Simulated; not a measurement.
# What PBE and RPA@PBE cost for CH10B8

CH10B8 has 19 atoms, and is taken here with a charge of −2 and with spin multiplicity 1. A run at the RPA@PBE/def2-SVPD level (260 basis functions) finished in 12 s, on 4 threads of an Arm Neoverse V2, building on an earlier run.

Neighbour distances: B–C 1.63 Å, B–B 1.63 to 1.91 Å, C–H 1.11 to 1.12 Å, B–H 1.23 Å. Single points, run with an electronic-structure code. Settings: no search from other starts; started from an earlier run. Each run used 4 threads of an Arm Neoverse V2.

| Method | Basis | Energy (hartree) | Correlation energy (hartree) | HOMO–LUMO gap (eV) | Wall time | Notes |
| --- | --- | --- | --- | --- | --- | --- |
| PBE-D4 | def2-TZVPD (423 functions) | −242.67757 | – | 1.48 | 10 s | also forces |
| r²SCAN-D4 | def2-TZVPD (423 functions) | −242.89366 | – | 2.09 | 13 s |  |
| HF | def2-TZVPD (423 functions) | −241.13008 | – | 5.63 | 9.0 s |  |
| B3LYP-D4 | def2-TZVPD (423 functions) | −243.09252 | – | 2.47 | 14 s |  |
| PBE0-D4 | def2-TZVPD (423 functions) | −242.73999 | – | 2.79 | 16 s |  |
| r²SCANh-D4 | def2-TZVPD (423 functions) | −242.89114 | – | 2.53 | 18 s |  |
| MP2 | def2-SVPD (260 functions) | −241.89367 | −0.99688 | – | 6.5 s | 9 frozen orbitals |
| RPA@PBE | def2-SVPD (260 functions) | −242.47931 | −1.63640 | – | 12 s | 9 frozen orbitals |

No ratio to PBE-D4/def2-TZVPD is drawn for the higher levels, since the runs differ in settings. The highest filled level lies above zero in at least one run, where the extra charge is then held only by the finite basis.

The RPA@PBE/def2-SVPD run was launched with `dft run in.yaml --threads 4 --pin off --events-out ev --progress --plain --max-ram 4787MiB`.

Each time is the wall time of a single run on a shared host, where other jobs can slow it. The program was a development build of December 2026, and later builds may differ in speed. Results belong to these settings; their convergence is not shown here.
